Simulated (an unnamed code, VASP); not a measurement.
What r²SCAN cost for Cs3LiH4

The system is a crystal of composition Cs3LiH4. A relaxation of cell and atoms at the r²SCAN+rVV10 level (8 atoms, 6×6×2 k mesh) took 33 s in the unnamed code, on 4 threads of an Arm Neoverse V2.

Starting cell: 8 atoms, space group P4/mmm, edges of 4.220, 4.220 and 11.702 Å, angles of 90°, 26.05 Å³ per atom. Relaxation of cell and atoms, computed with the unnamed code. Settings: plane waves to 500 eV with PAW; a 6×6×2 k mesh; no spin polarisation. r²SCAN+rVV10 took 33 s on 4 threads of an Arm Neoverse V2. Result: relaxed volume 26.36 Å³/atom, gap 1.75 eV.

The cell is the same as at the start above. Single point with forces and stress, run with VASP 6.6.1. Settings: plane waves to 750 eV with PAW (Cs_sv, H, Li_sv); a 6×6×2 k mesh; no spin polarisation; PBEsol with 1 MPI rank on an AMD EPYC (Zen 5). Result: gap 1.37 eV, pressure 0.1 GPa, largest force 0.010 eV/Å.

The r²SCAN+rVV10 run was launched with:
    dft run input.yaml --threads 4 --pin off --max-ram 4608MiB --backend cpu --events-out ev --progress --plain --runs-dir out

Each time is the wall time of a single run on a host shared with other jobs, which makes it rough. The times of the unnamed code are those of a development build of December 2026. Gaps are read on the k mesh, which can miss the band edges. Results belong to these settings; their convergence is not shown here.
